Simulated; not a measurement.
# What PBE and r²SCAN cost for Ir2Bi

The system is a crystal of composition Ir2Bi. A run at the r²SCAN level (6 atoms, 8×8×8 k mesh) took 2.8 min, on 1 thread of an Intel Xeon 6975P-C (Granite Rapids). Every run below took under five minutes.

Cell: 6 atoms, space group I-42m, edges of 5.789 Å, angles of 126.9°, 126.9° and 78.5°, 20.04 Å³ per atom. Single points with forces, stress, bands on a path, DOS, Bader charges, populations and fields on a grid, run with an electronic-structure code. Settings: an 8×8×8 k mesh; no spin polarisation. Hardware for each run: 1 thread of an Intel Xeon 6975P-C (Granite Rapids).
- PBE (plane waves to 420 eV with PAW): 2.0 min; no gap, pressure 0.0 GPa, largest force 0.002 eV/Å
- r²SCAN (plane waves to 500 eV with PAW): 2.8 min; no gap, pressure −4.2 GPa, largest force 0.117 eV/Å

No ratio is drawn from the two times, since the runs differ in settings.

The r²SCAN run was launched with `dft run input.yaml --threads 1 --pin off --max-ram 2560MiB --backend cpu --events-out ev --progress --plain --runs-dir out`.

Times are wall-clock times, each measured once on a shared host, where other jobs can slow it. The program was a development build of December 2026, and later builds may differ in speed. The results hold for the settings shown, and need not be converged.
